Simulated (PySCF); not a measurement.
# Timings for C4GdN4S4: BLYP and ωB97X

C4GdN4S4 has 13 atoms, and is taken here with a charge of −1 and with spin multiplicity 1. A run at the ωB97X level (217 basis functions) took 76 s in PySCF, on 4 threads of an Intel Xeon at 2.5 GHz (Skylake/Cascade Lake), building on an earlier run. Every run below took under five minutes.

Neighbour distances: Gd–N 2.28 Å, C–S 1.60 Å, C–N 1.19 Å. Single points with forces, computed with PySCF 2.14.0. Settings: Gd lcecp-1-SVP with ECP53, N def2-SVP, C def2-SVP, S def2-SVP (217 functions); density fitting; 7 f electrons in the core, outside the multiplicity; started from an earlier run. Each run used 4 threads of an Intel Xeon at 2.5 GHz (Skylake/Cascade Lake).

| Method | Energy (hartree) | HOMO–LUMO gap (eV) | Wall time |
| --- | --- | --- | --- |
| BLYP | −1999.59281 | 3.78 | 51 s |
| ωB97X | −1999.56717 | 9.75 | 76 s |

No ratio is drawn from the two times, because of a start from an earlier run.

The ωB97X run was launched with `OMP_NUM_THREADS=4 python run.py`.

Times are wall-clock times, each measured once on a shared host, where other jobs can slow it. The results hold for the settings shown, and need not be converged.
